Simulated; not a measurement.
# C2HZn: results and run times by method

C2HZn has 4 atoms, and is taken here as neutral and with spin multiplicity 2. A run at the r²SCAN-D4/def2-SVP level (64 basis functions) took 5.8 s, on 1 thread of an Intel Xeon at 2.5 GHz (Skylake/Cascade Lake).

Neighbour distances: Zn–C 2.03 Å, C–C 1.22 Å, Zn–H 1.48 Å. Single points, computed with an electronic-structure code. Settings: unrestricted. Hardware for each run: 1 thread of an Intel Xeon at 2.5 GHz (Skylake/Cascade Lake).
- r²SCAN-D4 (def2-SVP, 64 functions; no search from other starts): 5.8 s; energy −1855.63336 hartree
- HF (STO-3G, 29 functions): 24 s; energy −1832.56474 hartree

No cost ratio is given, since the runs differ in settings. ⟨S²⟩ of the unrestricted determinant reaches 1.15, against 0.75 for a pure spin state. A busy host probably lengthened the run of HF/STO-3G.

The r²SCAN-D4/def2-SVP run was launched with `dft run input.yaml --threads 1 --pin off --max-ram 2610MiB --events-out events.jsonl --progress --plain --runs-dir runs`.

Times are wall-clock times, each measured once on a host shared with other jobs, which makes it rough. The program was a development build of December 2026, and later builds may differ in speed. Unless noted, its times include a search for a lower state from other starts. The results hold for the settings shown, and need not be converged.
